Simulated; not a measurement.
Timings for W27NH3: RPBE, r²SCAN and more

The system is a slab of composition W27NH3. A run at the r²SCAN+rVV10 level (31 atoms, 3×3×1 k mesh) needed 2.6 min, on 8 threads of an Intel Xeon Platinum 8259CL (Cascade Lake).

Cell: 31 atoms, edges of 9.480, 8.210 and 20.969 Å, angles of 90°, 90° and 54.7°. Single points with forces, run with an electronic-structure code. Settings: a 3×3×1 k mesh; no spin polarisation. Each one ran with 8 threads of an Intel Xeon Platinum 8259CL (Cascade Lake).

Method         Basis        Gap (eV)  Largest force (eV/Å)  Wall time
RPBE           PAW, 420 eV  none      0.767                 28 s
revPBE-D3(BJ)  PAW, 420 eV  none      0.755                 29 s
r²SCAN+rVV10   PAW, 500 eV  none      0.773                 2.6 min

No ratio to RPBE is drawn for r²SCAN+rVV10, since the runs differ in settings. The forces show that the atoms are well away from equilibrium.

The r²SCAN+rVV10 run was launched with:
    dft run input.yaml --threads 8 --pin off --max-ram 15360MiB --backend cpu --events-out ev --progress --plain --runs-dir out

Each time is the wall time of a single run on a host shared with other jobs, which makes it rough. The times of the program are those of a development build of December 2026. The results hold for the settings shown, and need not be converged.
